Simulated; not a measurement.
# GaB7 at 3 levels of theory: results, times and hardware

GaB7 has 8 atoms, and is taken here as neutral and with spin multiplicity 3, which need not be its ground state. A run at the PBE0-D4/def2-TZVP level (265 basis functions) needed 10 s, on 4 threads of an Arm Neoverse V2. Every run below took under a minute.

Neighbour distances: Ga–B 2.02 to 2.36 Å, B–B 1.51 to 1.88 Å. Single points, computed with an electronic-structure code. Settings: def2-TZVP (265 functions); unrestricted; no search from other starts. Hardware for each run: 4 threads of an Arm Neoverse V2.

| Method | Energy (hartree) | Wall time | Notes |
| --- | --- | --- | --- |
| PBE-D4 | −2098.07480 | 5.5 s | started from an earlier run |
| r²SCAN-D4 | −2098.50680 | 13 s | started from an earlier run |
| PBE0-D4 | −2098.12971 | 10 s |  |

No ratio to PBE-D4 is drawn for r²SCAN-D4 or PBE0-D4, because of different settings or a start from an earlier run.

The PBE0-D4 run was launched with `dft run in.yaml --threads 4 --pin off --events-out ev --progress --plain --max-ram 4787MiB`.

Each time is the wall time of a single run on a shared host, where other jobs can slow it. The program was a development build of December 2026, and later builds may differ in speed. Results belong to these settings; their convergence is not shown here.
